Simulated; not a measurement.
# Timings for SnSiH3Cl3: HF and r²SCAN

SnSiH3Cl3 (SMILES [Cl][SnH2][SiH](Cl)Cl) has 8 atoms, and is taken here as neutral and with spin multiplicity 1. A run at the r²SCAN-D4/def2-SVP level (113 basis functions) finished in 2.7 s, on 2 threads of an Intel Xeon Platinum 8259CL (Cascade Lake). Every run below took under ten seconds.

Neighbour distances include: Sn–Cl 2.31 Å, Sn–Si 2.57 Å, Si–Cl 1.99 Å, Sn–H 1.72 Å. Single points, run with an electronic-structure code. Hardware for each run: 2 threads of an Intel Xeon Platinum 8259CL (Cascade Lake).
- r²SCAN-D4 (def2-SVP, 113 functions; no search from other starts; core potential): 2.7 s; energy −1885.76398 hartree, HOMO–LUMO gap 5.32 eV
- HF (STO-3G, 66 functions): 1.2 s; energy −7614.59458 hartree

No cost ratio is given, since the runs differ in settings.

The r²SCAN-D4/def2-SVP run was launched with `dft run input.yaml --threads 2 --pin off --max-ram 5220MiB --events-out events.jsonl --progress --plain --runs-dir runs`.

Times are wall-clock times, each measured once on a host shared with other jobs, which makes it rough. The times of the program are those of a development build of December 2026. Unless noted, its times include a search for a lower state from other starts. Results belong to these settings; their convergence is not shown here.
